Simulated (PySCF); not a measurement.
# The cost of calculations on C6H5F3O

C6H5F3O (SMILES FCc1occc1C(F)F) has 15 atoms, and is taken here as neutral and with spin multiplicity 1. A run at the B3LYP/def2-SVP level (165 basis functions) took 11 s in PySCF, on 1 thread of an Arm Neoverse V1.

Neighbour distances: C–F 1.36 to 1.38 Å, C–O 1.34 Å, C–C 1.36 to 1.49 Å, C–H 1.07 to 1.10 Å. NMR calculation, run with PySCF 2.14.0 (with in-house routines). Settings: pcSseg-1 (195 functions); density fitting; continuum solvent, methanol. ωB97X-D took 36 s on 1 thread of an Arm Neoverse V1. Result: mean C shielding 60.7 ppm, mean H shielding 24.91 ppm, HOMO–LUMO gap 10.10 eV.

The geometry is the same as above. Single point, run with PySCF 2.14.0 (with in-house routines). Settings: def2-SVP (165 functions); density fitting; continuum solvent, methanol. B3LYP took 11 s on 1 thread of an Arm Neoverse V1. Result: energy −605.91396 hartree, HOMO–LUMO gap 6.12 eV, dipole 3.70 D.

Times are wall-clock times, each measured once on a host shared with other jobs, which makes it rough. Results belong to these settings; their convergence is not shown here.
